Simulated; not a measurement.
# How long does r²SCAN take for GeSi3H?

GeSi3H (SMILES [Ge]=[Si]1[Si]=[SiH]1) has 5 atoms, and is taken here as neutral and with spin multiplicity 2. A run at the r²SCAN-D4/def2-SVP level (91 basis functions) took 5.4 s, on 2 threads of an AMD EPYC 7R43 (Zen 3). Every run below took under a minute.

Neighbour distances: Ge–Si 2.21 Å, Si–Si 2.21 to 2.38 Å, Si–H 1.49 Å. Single points, run with an electronic-structure code. Settings: unrestricted. Each one ran with 2 threads of an AMD EPYC 7R43 (Zen 3).
- r²SCAN-D4 (def2-SVP, 91 functions; no search from other starts): 5.4 s; energy −2945.36776 hartree
- HF (STO-3G, 46 functions): 11 s; energy −2908.89820 hartree

No ratio is drawn from the two times, since the runs differ in settings. ⟨S²⟩ of the unrestricted determinant reaches 1.30, against 0.75 for a pure spin state.

The r²SCAN-D4/def2-SVP run was launched with `dft run input.yaml --threads 2 --pin off --max-ram 4350MiB --events-out events.jsonl --progress --plain --runs-dir runs`.

Each time is the wall time of a single run on a host shared with other jobs, which makes it rough. The times of the program are those of a development build of December 2026. Unless noted, its times include a search for a lower state from other starts. Results belong to these settings; their convergence is not shown here.
